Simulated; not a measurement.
# What r²SCAN and BHLYP cost for C6H8

C6H8 (SMILES CC1C=CC=C1) has 14 atoms, and is taken here as neutral and with spin multiplicity 3, which need not be its ground state. A run at the BHLYP/def2-TZVP level (234 basis functions) needed 58 s, on 4 threads of an AMD EPYC. Every run below took under a minute.

Neighbour distances: C–C 1.34 to 1.53 Å, C–H 1.07 to 1.10 Å. Single point, run with an electronic-structure code. Settings: def2-SVP (124 functions); unrestricted; no search from other starts. r²SCAN-D4 took 3.9 s on 2 threads of an Intel Xeon at 2.7 GHz. Result: energy −232.98977 hartree.

Another geometry was used too. Neighbour distances: C–C 1.41 to 1.60 Å, C–H 1.14 to 1.16 Å. The geometry need not be a minimum. Single point, run with an electronic-structure code. Settings: def2-TZVP (234 functions); unrestricted. BHLYP took 58 s on 4 threads of an AMD EPYC. Result: energy −233.20779 hartree.

The BHLYP/def2-TZVP run was launched with `dft run in.yaml --threads 4 --pin off --events-out ev --progress --plain --max-ram 10444MiB`.

Times are wall-clock times, each measured once on a shared host, where other jobs can slow it. The times of the program are those of a development build of December 2026. Unless noted, its times include a search for a lower state from other starts. Results belong to these settings; their convergence is not shown here.
